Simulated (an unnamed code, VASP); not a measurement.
# Sn14Ge6 at 2 levels of theory: results, times and hardware

The system is an interface cell of composition Sn14Ge6. A run at the HSE06 level (20 atoms, 4×4×1 k mesh) finished in 22 s in the unnamed code, on one NVIDIA GB200 GPU and 8 threads of an Arm Neoverse V2.

Cell: 20 atoms, edges of 4.624, 4.624 and 29.856 Å, angles of 90°. Single point with forces, populations and analysis of states, run with the unnamed code. Settings: plane waves to 420 eV with PAW; a 4×4×1 k mesh; no spin polarisation. HSE06 took 22 s on one NVIDIA GB200 GPU and 8 threads of an Arm Neoverse V2. Result: no gap, largest force 0.104 eV/Å.

Another structure of this composition: 20 atoms, edges of 4.013, 5.676 and 25.126 Å, angles of 90°. Single point with forces, stress and fields on a grid, run with VASP 6.6.1. Settings: plane waves to 410 eV with PAW (Ge_d, Sn_d); a 6×4×1 k mesh; no spin polarisation; PBEsol with 1 MPI rank on an Intel Xeon. Result: no gap, largest force 0.033 eV/Å.

The HSE06 run was launched with `dft run in.yaml --threads 8 --pin off --max-ram 118750MiB --runs-dir r --events-out ev --progress --plain --backend cuda --devices 0, --max-vram 170GiB`.

Each time is the wall time of a single run on a host shared with other jobs, which makes it rough. Other jobs may have used the GPU too. The times of the unnamed code are those of a development build of December 2026. The results hold for the settings shown, and need not be converged.
